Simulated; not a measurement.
C4H9F3OZr: results and run times by method

C4H9F3OZr has 18 atoms, and is taken here as neutral and with spin multiplicity 1. A run at the RPA@PBE/def2-TZVP level (342 basis functions) needed 15 s, on 4 threads of an Intel Xeon Platinum 8488C (Sapphire Rapids), building on an earlier run. Every run below took under a minute.

Neighbour distances include: Zr–F 1.92 Å, Zr–O 1.90 Å, C–O 1.43 Å, C–C 1.53 Å. Single points, computed with an electronic-structure code. Settings: def2-TZVP (342 functions); no search from other starts; core potential; started from an earlier run. Hardware for each run: 4 threads of an Intel Xeon Platinum 8488C (Sapphire Rapids).

Method      Energy (hartree)  Correlation energy (hartree)  HOMO–LUMO gap (eV)  Wall time  Notes
PBE-D4      −579.66676        –                             5.98                4.2 s
r²SCAN-D4   −579.99613        –                             6.47                6.5 s
B3LYP-D4    −580.26961        –                             7.87                6.5 s
r²SCANh-D4  −579.95001        –                             7.36                8.5 s
ωB97X-V     −580.02143        –                             12.45               16 s
MP2         −578.96439        −1.98223                      –                   9.5 s      8 frozen orbitals
RPA@PBE     −579.90196        −3.05208                      –                   15 s       8 frozen orbitals

No ratio to PBE-D4 is drawn for the higher levels, because of a start from an earlier run.

The RPA@PBE run was launched with:
    dft run in.yaml --threads 4 --pin off --events-out ev --progress --plain --max-ram 4787MiB

Each time is the wall time of a single run on a shared host, where other jobs can slow it. The program was a development build of December 2026, and later builds may differ in speed. The results hold for the settings shown, and need not be converged.
